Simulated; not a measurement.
# Si2NH6O2Cl at 8 levels of theory: results, times and hardware

Si2NH6O2Cl (SMILES O[SiH](O)N[SiH2]Cl) has 12 atoms, and is taken here as neutral and with spin multiplicity 1. A run at the CCSD(T)/def2-TZVPP level (303 basis functions) took 4.1 s, on one NVIDIA H100 GPU and 2 threads of an AMD EPYC 7R13 (Zen 3). Every run below took under ten seconds.

Neighbour distances include: Si–Cl 2.08 Å, Si–O 1.63 to 1.64 Å, Si–N 1.71 to 1.73 Å, Si–H 1.48 Å. Single points, run with an electronic-structure code. Each run used one NVIDIA H100 GPU and 2 threads of an AMD EPYC 7R13 (Zen 3).

| Method | Basis | Energy (hartree) | Correlation energy (hartree) | HOMO–LUMO gap (eV) | Dipole (D) | Wall time | Notes |
| --- | --- | --- | --- | --- | --- | --- | --- |
| PBE-D4 | def2-TZVPP (303 functions) | −1247.63540 | – | 6.30 | 1.65 | 2.7 s | also forces |
| r²SCAN-D4 | def2-TZVPP (303 functions) | −1248.16837 | – | 7.08 | 1.71 | 2.6 s | also forces |
| B3LYP-D4 | def2-TZVPP (303 functions) | −1248.42598 | – | 8.06 | 1.76 | 2.6 s | also forces |
| PBE0-D4 | def2-TZVPP (303 functions) | −1247.73641 | – | 8.58 | – | 2.1 s |  |
| ωB97X-V | def2-TZVPP (303 functions) | −1248.12208 | – | 12.96 | – | 3.2 s |  |
| B2PLYP | def2-TZVPP (303 functions) | −1247.84325 | – | – | – | 2.9 s | 18 frozen orbitals |
| MP2 | def2-QZVPP (561 functions) | −1246.65885 | −1.21342 | – | – | 3.7 s | 18 frozen orbitals |
| CCSD(T) | def2-TZVPP (303 functions) | −1246.61328 | −1.20986 | – | – | 4.1 s | 18 frozen orbitals |

No ratio to PBE-D4/def2-TZVPP is drawn for the higher levels, because of different settings or a GPU on a shared host.

The CCSD(T)/def2-TZVPP run was launched with `dft run in.yaml --threads 2 --pin off --events-out ev --progress --plain --max-ram 22528MiB --backend cuda --devices 0, --max-vram 18GiB`.

Each time is the wall time of a single run on a host shared with other jobs, which makes it rough. Other jobs may have used the GPU too. The times of the program are those of a development build of December 2026. Unless noted, its times include a search for a lower state from other starts. Results belong to these settings; their convergence is not shown here.
